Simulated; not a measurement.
# How long does CCSD(T) take for CH3LiO?

CH3LiO (SMILES [Li-]1[CH2][OH+]1) has 6 atoms, and is taken here as neutral and with spin multiplicity 1. A run at the CCSD(T)/def2-TZVPP level (123 basis functions) took 24 s, on 1 thread of an AMD EPYC (Zen 3). Every run below took under a minute.

Neighbour distances include: C–O 1.49 Å, Li–O 1.74 Å, Li–C 1.92 Å, O–H 0.96 Å. Single points, run with an electronic-structure code. Each one ran with 1 thread of an AMD EPYC (Zen 3).
- PBE0 (def2-TZVPD, 121 functions; also forces): 6.0 s; energy −122.51304 hartree, HOMO–LUMO gap 4.12 eV, dipole 3.79 D
- CCSD(T) (def2-TZVPP, 123 functions; 2 frozen orbitals): 24 s; energy −122.43220 hartree, correlation energy −0.50294 hartree

No ratio is drawn from the two times, since the runs differ in settings.

Another geometry was used too. Neighbour distances include: C–O 1.50 Å, Li–O 1.84 Å, Li–C 1.91 Å, O–H 0.96 Å. Single point, computed with an electronic-structure code. Settings: def2-SVP (52 functions); no search from other starts. r²SCAN-D4 took 3.3 s on 1 thread of an AMD EPYC (Zen 3). Result: energy −122.44728 hartree.

A busy host probably lengthened the run of r²SCAN-D4.

The CCSD(T)/def2-TZVPP run was launched with `dft run input.yaml --threads 1 --pin off --max-ram 2610MiB --events-out events.jsonl --progress --plain --runs-dir runs`.

Times are wall-clock times, each measured once on a shared host, where other jobs can slow it. The program was a development build of December 2026, and later builds may differ in speed. Unless noted, its times include a search for a lower state from other starts. The results hold for the settings shown, and need not be converged.
